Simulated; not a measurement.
# The cost of calculations on C4H7O

C4H7O (SMILES [CH2]C(C)=CO) has 12 atoms, and is taken here as neutral and with spin multiplicity 2. A run at the r²SCAN-D4/def2-SVP level (105 basis functions) took 4.5 s, on 2 threads of an Intel Xeon at 2.5 GHz (Skylake/Cascade Lake). Every run below took under ten seconds.

Neighbour distances: C–O 1.35 Å, C–C 1.38 to 1.51 Å, O–H 0.97 Å, C–H 1.07 to 1.09 Å. Single points, computed with an electronic-structure code. Settings: unrestricted. Each run used 2 threads of an Intel Xeon at 2.5 GHz (Skylake/Cascade Lake).
- r²SCAN-D4 (def2-SVP, 105 functions; no search from other starts): 4.5 s; energy −231.49255 hartree
- HF (STO-3G, 32 functions): 0.51 s; energy −227.46956 hartree

No ratio is drawn from the two times, since the runs differ in settings. ⟨S²⟩ of the unrestricted determinant reaches 1.04, against 0.75 for a pure spin state.

The r²SCAN-D4/def2-SVP run was launched with `dft run input.yaml --threads 2 --pin off --max-ram 4350MiB --events-out events.jsonl --progress --plain --runs-dir runs`.

Each time is the wall time of a single run on a host shared with other jobs, which makes it rough. The times of the program are those of a development build of December 2026. Unless noted, its times include a search for a lower state from other starts. The results hold for the settings shown, and need not be converged.
